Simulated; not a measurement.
# GaAlSiH5 at 2 levels of theory: results, times and hardware

GaAlSiH5 has 8 atoms, and is taken here with a charge of −1 and with spin multiplicity 1. A run at the r²SCAN-D4/def2-SVPD level (126 basis functions) took 1.7 s, on 2 threads of an Intel Xeon Platinum 8375C (Ice Lake).

Neighbour distances: Ga–Si 2.42 Å, Ga–Al 2.56 Å, Si–H 1.53 Å, Al–H 1.60 to 1.64 Å. No bond of normal length joins GaAlSiH4 and H, which come within 2.04 Å. Single points, run with an electronic-structure code. Hardware for each run: 2 threads of an Intel Xeon Platinum 8375C (Ice Lake).

| Method | Basis | Energy (hartree) | HOMO–LUMO gap (eV) | Wall time | Notes |
| --- | --- | --- | --- | --- | --- |
| r²SCAN-D4 | def2-SVPD (126 functions) | −2459.27221 | 1.78 | 1.7 s | no search from other starts |
| HF | STO-3G (41 functions) | −2428.12555 | – | 0.58 s |  |

No cost ratio is given, since the runs differ in settings.

The r²SCAN-D4/def2-SVPD run was launched with `dft run input.yaml --threads 2 --pin off --max-ram 4350MiB --events-out events.jsonl --progress --plain --runs-dir runs`.

Times are wall-clock times, each measured once on a host shared with other jobs, which makes it rough. The times of the program are those of a development build of December 2026. Unless noted, its times include a search for a lower state from other starts. Results belong to these settings; their convergence is not shown here.
